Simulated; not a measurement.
How long does CCSD(T) take for CH3OSe?

CH3OSe has 6 atoms, and is taken here with a charge of +1 and with spin multiplicity 1. A run at the CCSD(T)/def2-TZVPP level (152 basis functions) needed 15 s, on 2 threads of an AMD EPYC 9R45 (Zen 5). Every run below took under a minute.

Neighbour distances include: Se–O 1.81 Å, C–Se 1.96 Å, C–O 1.37 Å, Se–H 1.49 Å. Single points, computed with an electronic-structure code. Settings: def2-TZVPP (152 functions). Each one ran with 2 threads of an AMD EPYC 9R45 (Zen 5).

Method     Energy (hartree)  Correlation energy (hartree)  HOMO–LUMO gap (eV)  Wall time  Notes
PBE-D4     −2515.88701       –                             –                   0.80 s
r²SCAN-D4  −2516.29645       –                             –                   1.5 s
B3LYP-D4   −2516.40647       –                             –                   1.1 s
PBE0-D4    −2515.95737       –                             6.75                1.1 s
ωB97M-V    −2516.18647       –                             –                   3.2 s
CCSD(T)    −2514.72056       −0.71378                      –                   15 s       11 frozen orbitals

On like hardware and at like settings, ωB97M-V took about 2.2 times as long as r²SCAN-D4, and CCSD(T) about 10 times.

The CCSD(T) run was launched with:
    dft run in.yaml --threads 2 --pin off --events-out ev --progress --plain --max-ram 4352MiB

Each time is the wall time of a single run on a shared host, where other jobs can slow it. The program was a development build of December 2026, and later builds may differ in speed. Unless noted, its times include a search for a lower state from other starts. The results hold for the settings shown, and need not be converged.
